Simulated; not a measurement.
What LDA and PBE0 cost for BHClF2

BHClF2 has 5 atoms, and is taken here as neutral and with spin multiplicity 2. A geometry optimisation at the PBE0/def2-SVP level (65 basis functions) took 66 s, on 1 thread of an Arm Neoverse V2.

Neighbour distances at the start: B–F 1.30 Å, Cl–H 1.34 Å. No bond of normal length joins BF2 and HCl, which come within 2.39 Å. Geometry optimisation, run with an electronic-structure code. Settings: def2-SVP (65 functions); unrestricted. PBE0 took 66 s on 1 thread of an Arm Neoverse V2. Result: energy −684.70805 hartree, dipole 1.21 D.

Neighbour distances at the start: B–F 1.30 Å, Cl–H 1.34 Å. No bond of normal length joins BF2 and HCl, which come within 3.06 Å. Geometry optimisation, computed with an electronic-structure code. Settings: def2-SVP (65 functions); unrestricted. LDA took 3.4 s on 1 thread of an Intel Xeon 6975P-C (Granite Rapids). Result: energy −681.99732 hartree, dipole 1.23 D.

The PBE0 run was launched with:
    dft run input.yaml --threads 1 --pin off --max-ram 2048MiB --backend cpu --events-out ev --progress --plain --runs-dir out

Times are wall-clock times, each measured once on a shared host, where other jobs can slow it. The times of the program are those of a development build of December 2026. Unless noted, its times include a search for a lower state from other starts. Results belong to these settings; their convergence is not shown here.
